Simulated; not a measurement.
# CH6AlFGeO at 8 levels of theory: results, times and hardware

CH6AlFGeO has 11 atoms, and is taken here as neutral and with spin multiplicity 1. A run at the CCSD(T)/def2-TZVPP level (267 basis functions) needed 4.1 min, on 4 threads of an Arm Neoverse V2.

Neighbour distances include: Al–Ge 2.81 Å, Ge–O 1.89 Å, Ge–C 1.91 Å, Al–F 1.67 Å. Single points, run with an electronic-structure code. Each one ran with 4 threads of an Arm Neoverse V2.

| Method | Basis | Energy (hartree) | Correlation energy (hartree) | HOMO–LUMO gap (eV) | Dipole (D) | Wall time | Notes |
| --- | --- | --- | --- | --- | --- | --- | --- |
| PBE-D4 | def2-TZVPP (267 functions) | −2535.76794 | – | 4.56 | 4.22 | 2.7 s | also forces |
| r²SCAN-D4 | def2-TZVPP (267 functions) | −2536.31969 | – | 5.16 | 4.31 | 5.5 s | also forces |
| B3LYP-D4 | def2-TZVPP (267 functions) | −2536.54197 | – | 6.16 | 4.35 | 5.5 s | also forces |
| PBE0-D4 | def2-TZVPP (267 functions) | −2535.85575 | – | 6.61 | – | 3.4 s |  |
| ωB97X-V | def2-TZVPP (267 functions) | −2536.15539 | – | 10.93 | – | 8.5 s |  |
| B2PLYP | def2-TZVPP (267 functions) | −2535.83141 | – | – | – | 6.0 s | 17 frozen orbitals |
| MP2 | def2-QZVPP (510 functions) | −2534.58477 | −1.33500 | – | – | 23 s | 17 frozen orbitals |
| CCSD(T) | def2-TZVPP (267 functions) | −2534.26148 | −1.07184 | – | – | 4.1 min | 17 frozen orbitals |

With matching settings and hardware, r²SCAN-D4/def2-TZVPP took about 2.1 times as long as PBE-D4/def2-TZVPP, and B3LYP-D4/def2-TZVPP about 2.1 times. No ratio to PBE-D4/def2-TZVPP is drawn for the other higher levels, since the runs differ in settings.

The CCSD(T)/def2-TZVPP run was launched with `dft run in.yaml --threads 4 --pin off --events-out ev --progress --plain --max-ram 10444MiB`.

Times are wall-clock times, each measured once on a shared host, where other jobs can slow it. The times of the program are those of a development build of December 2026. Unless noted, its times include a search for a lower state from other starts. Results belong to these settings; their convergence is not shown here.
